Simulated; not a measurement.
# Si2H4O2 at 3 levels of theory: results, times and hardware

Si2H4O2 has 8 atoms, and is taken here as neutral and with spin multiplicity 3, which need not be its ground state. A run at the PBE0-D4/def2-TZVP level (160 basis functions) finished in 6.5 s, on 4 threads of an Arm Neoverse V2. Every run below took under ten seconds.

Neighbour distances: Si–Si 2.41 Å, Si–O 1.70 Å, Si–H 1.49 Å. Single points, computed with an electronic-structure code. Settings: def2-TZVP (160 functions); unrestricted; no search from other starts. Each one ran with 4 threads of an Arm Neoverse V2.
- PBE-D4 (started from an earlier run): 2.5 s; energy −731.40906 hartree
- r²SCAN-D4 (started from an earlier run): 7.0 s; energy −731.73464 hartree
- PBE0-D4: 6.5 s; energy −731.43836 hartree

No ratio to PBE-D4 is drawn for r²SCAN-D4 or PBE0-D4, because of different settings or a start from an earlier run.

The PBE0-D4 run was launched with `dft run in.yaml --threads 4 --pin off --events-out ev --progress --plain --max-ram 3916MiB`.

Times are wall-clock times, each measured once on a host shared with other jobs, which makes it rough. The times of the program are those of a development build of December 2026. The results hold for the settings shown, and need not be converged.
